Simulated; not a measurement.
Timings for Al2S2: PBE, CCSD(T) and more

Al2S2 has 4 atoms, and is taken here as neutral and with spin multiplicity 1. A run at the CCSD(T)/def2-TZVPP level (168 basis functions) needed 6.5 s, on 2 threads of an Arm Neoverse V2, building on an earlier run.

Neighbour distances: Al–S 2.00 to 2.29 Å. Single points, run with an electronic-structure code. Each one ran with 2 threads of an Arm Neoverse V2.

Method     Basis                       Energy (hartree)  Correlation energy (hartree)  HOMO–LUMO gap (eV)  Dipole (D)  Wall time  Notes
LDA        def2-TZVP (148 functions)   −1276.55992       –                             2.47                –           0.80 s     no search from other starts; started from an earlier run
PBE-D4     def2-TZVP (148 functions)   −1280.78072       –                             2.49                –           1.4 s      no search from other starts; started from an earlier run
r²SCAN-D4  def2-TZVP (148 functions)   −1281.27233       –                             2.81                –           3.3 s      no search from other starts; started from an earlier run
HF         def2-TZVP (148 functions)   −1279.04067       –                             9.19                –           1.1 s      no search from other starts; started from an earlier run
BHLYP-D4   def2-TZVP (148 functions)   −1281.39248       –                             5.90                –           2.1 s      no search from other starts; started from an earlier run
HSE06-D4   def2-TZVP (148 functions)   −1280.85549       –                             3.44                –           2.1 s      no search from other starts; started from an earlier run
PBE0-D4    def2-TZVP (148 functions)   −1280.88137       –                             4.20                4.92        2.6 s      no search from other starts; started from an earlier run; also forces
B2PLYP     STO-3G (36 functions)       −1266.01232       –                             –                   –           1.1 s      20 frozen orbitals; also forces
MP2        def2-TZVP (148 functions)   −1279.48784       −0.44716                      –                   –           1.3 s      20 frozen orbitals; no search from other starts; started from an earlier run
RPA@PBE    def2-TZVP (148 functions)   −1279.76277       −0.77282                      –                   –           2.7 s      20 frozen orbitals; no search from other starts; started from an earlier run
CCSD(T)    def2-TZVPP (168 functions)  −1279.56122       −0.52019                      –                   –           6.5 s      20 frozen orbitals; no search from other starts; started from an earlier run

No ratio to PBE-D4/def2-TZVP is drawn for the higher levels, because of different settings or a start from an earlier run.

The CCSD(T)/def2-TZVPP run was launched with:
    dft run in.yaml --threads 2 --pin off --events-out ev --progress --plain --max-ram 4352MiB

Each time is the wall time of a single run on a host shared with other jobs, which makes it rough. The program was a development build of December 2026, and later builds may differ in speed. Unless noted, its times include a search for a lower state from other starts. Results belong to these settings; their convergence is not shown here.
